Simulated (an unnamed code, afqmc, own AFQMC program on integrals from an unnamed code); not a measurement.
# BSiH at 16 levels of theory: results, times and hardware

BSiH has 3 atoms, and is taken here with a charge of +1 and with spin multiplicity 2. A run at the CCSDT(Q)/cc-pVTZ level (78 basis functions) needed 3.3 min in the unnamed code, on 1 thread of an Intel Xeon at 2.5 GHz.

Neighbour distances: B–Si 1.90 Å, B–H 1.19 Å. Single points, run with the unnamed code.

| Method | Basis | Energy (hartree) | Correlation energy (hartree) | Wall time | Hardware | Notes |
| --- | --- | --- | --- | --- | --- | --- |
| LDA | cc-pVTZ (78 functions) | −313.02797 | – | 8.5 s | 1 thread, Intel Xeon at 2.5 GHz | unrestricted |
| PBE | cc-pVTZ (78 functions) | −314.29985 | – | 18 s | 1 thread, Intel Xeon at 2.5 GHz | unrestricted |
| r²SCAN | cc-pVTZ (78 functions) | −314.44502 | – | 31 s | 1 thread, Intel Xeon at 2.5 GHz | unrestricted |
| HF | cc-pVTZ (78 functions) | −313.81389 | – | 8.5 s | 1 thread, Intel Xeon at 2.5 GHz | unrestricted |
| B3LYP | cc-pVTZ (78 functions) | −314.52277 | – | 7.0 s | 1 thread, Intel Xeon at 2.5 GHz | unrestricted |
| PBE0 | cc-pVTZ (78 functions) | −314.33349 | – | 11 s | 1 thread, Intel Xeon at 2.5 GHz | unrestricted |
| ωB97M-V | cc-pVTZ (78 functions) | −314.46970 | – | 20 s | 1 thread, Intel Xeon at 2.5 GHz | unrestricted |
| B2PLYP | cc-pVTZ (78 functions) | −314.35220 | – | 15 s | 1 thread, Intel Xeon at 2.5 GHz | 6 frozen orbitals; unrestricted |
| MP2 | 6-31G (24 functions) | −313.81113 | −0.06866 | 0.27 s | 1 thread, Arm Neoverse V2 | no frozen orbitals; restricted open-shell |
| RPA@PBE | cc-pVTZ (78 functions) | −314.09176 | −0.29551 | 25 s | 1 thread, Intel Xeon at 2.5 GHz | 6 frozen orbitals; unrestricted |
| CCSD(T) | cc-pVTZ (78 functions) | −313.98006 | −0.16616 | 34 s | 1 thread, Intel Xeon at 2.5 GHz | 6 frozen orbitals; unrestricted |
| CCSD(T) | def2-QZVPP (157 functions) | −313.99294 | −0.17358 | 16 s | 1 × NVIDIA H100 + 1 thread, AMD EPYC 7R13 (Zen 3) | 6 frozen orbitals; unrestricted |
| CCSDT | 6-31G (24 functions) | −313.83502 | −0.09255 | 2.7 s | 1 thread, Intel Xeon at 2.5 GHz | 6 frozen orbitals; restricted open-shell; no search from other starts |
| CCSDT(Q) | cc-pVTZ (78 functions) | −313.98199 | −0.17453 | 3.3 min | 1 thread, Intel Xeon at 2.5 GHz | 6 frozen orbitals; restricted open-shell |
| CCSDTQ | cc-pVDZ (37 functions) | −313.94194 | −0.14932 | 18 s | 1 × NVIDIA H100 + 1 thread, AMD EPYC 7R13 (Zen 3) | 6 frozen orbitals; restricted open-shell |
| full CI | cc-pVDZ (37 functions) | −313.94195 | – | 21 s | 1 × NVIDIA H100 + 1 thread, AMD EPYC 7R13 (Zen 3) | 6 frozen orbitals; restricted open-shell |

No ratio to PBE/cc-pVTZ is drawn for the higher levels, because of different hardware or settings or searches for a lower state. ⟨S²⟩ of the unrestricted determinant reaches 1.21, against 0.75 for a pure spin state. The T1 diagnostic reaches 0.100, so coupled cluster is less dependable here than usual. A busy host probably lengthened the runs of LDA/cc-pVTZ and HF/cc-pVTZ.

The geometry is the same as above. Single point, run with afqmc (an in-house AFQMC program). Settings: cc-pVDZ (37 functions); unrestricted; 7 correlated electrons; integrals made beforehand. AFQMC/HF (phaseless, with the HF trial state; statistical error 0.74 millihartree) result: energy −313.93858 hartree.

The CCSDT(Q)/cc-pVTZ run was launched with `dft run in.yaml --threads 1 --pin off --events-out ev --progress --plain --max-ram 2393MiB`.

Times are wall-clock times, each measured once on a host shared with other jobs, which makes it rough. Other jobs may have used the GPU too. The unnamed code was a development build of December 2026, and later builds may differ in speed. Unless noted, its times include a search for a lower state from other starts. The results hold for the settings shown, and need not be converged.
